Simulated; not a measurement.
What PBE and PBE0 cost for C2H6Mn

C2H6Mn has 9 atoms, and is taken here with a charge of −1 and with spin multiplicity 5, which need not be its ground state. A run at the PBE0-D4/def2-TZVPD level (176 basis functions) finished in 3.8 s, on 4 threads of an Arm Neoverse V1, building on an earlier run. Every run below took under ten seconds.

Neighbour distances: Mn–C 2.06 Å, C–H 1.10 Å. Single points, run with an electronic-structure code. Settings: def2-TZVPD (176 functions); unrestricted; no search from other starts; started from an earlier run. Each run used 4 threads of an Arm Neoverse V1.

Method     Energy (hartree)  Wall time
PBE-D4     −1230.50655       2.9 s
r²SCAN-D4  −1230.78213       6.5 s
PBE0-D4    −1230.53702       3.8 s

No ratio to PBE-D4 is drawn for r²SCAN-D4 or PBE0-D4, because of a start from an earlier run. The highest filled level lies above zero in at least one run, where the extra charge is then held only by the finite basis. ⟨S²⟩ of the unrestricted determinant reaches 6.25, against 6.00 for a pure spin state.

The PBE0-D4 run was launched with:
    dft run in.yaml --threads 4 --pin off --events-out ev --progress --plain --max-ram 3916MiB

Times are wall-clock times, each measured once on a shared host, where other jobs can slow it. The program was a development build of December 2026, and later builds may differ in speed. The results hold for the settings shown, and need not be converged.
